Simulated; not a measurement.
The cost of calculations on C4H5BFN

C4H5BFN (SMILES NC1=CBC(F)=C1) has 12 atoms, and is taken here as neutral and with spin multiplicity 1. A run at the r²SCAN-D4/def2-SVP level (123 basis functions) finished in 1.1 s, on 2 threads of an Intel Xeon 6975P-C (Granite Rapids). Every run below took under ten seconds.

Neighbour distances include: C–F 1.35 Å, C–N 1.35 Å, C–C 1.33 to 1.49 Å, B–C 1.51 to 1.61 Å. Single points, computed with an electronic-structure code. Each run used 2 threads of an Intel Xeon 6975P-C (Granite Rapids).

Method     Basis                     Energy (hartree)  HOMO–LUMO gap (eV)  Wall time  Notes
r²SCAN-D4  def2-SVP (123 functions)  −334.39932        1.98                1.1 s      no search from other starts
HF         STO-3G (40 functions)     −328.60806        –                   0.16 s

No ratio is drawn from the two times, since the runs differ in settings.

The r²SCAN-D4/def2-SVP run was launched with:
    dft run input.yaml --threads 2 --pin off --max-ram 5220MiB --events-out events.jsonl --progress --plain --runs-dir runs

Times are wall-clock times, each measured once on a shared host, where other jobs can slow it. The times of the program are those of a development build of December 2026. Unless noted, its times include a search for a lower state from other starts. The results hold for the settings shown, and need not be converged.
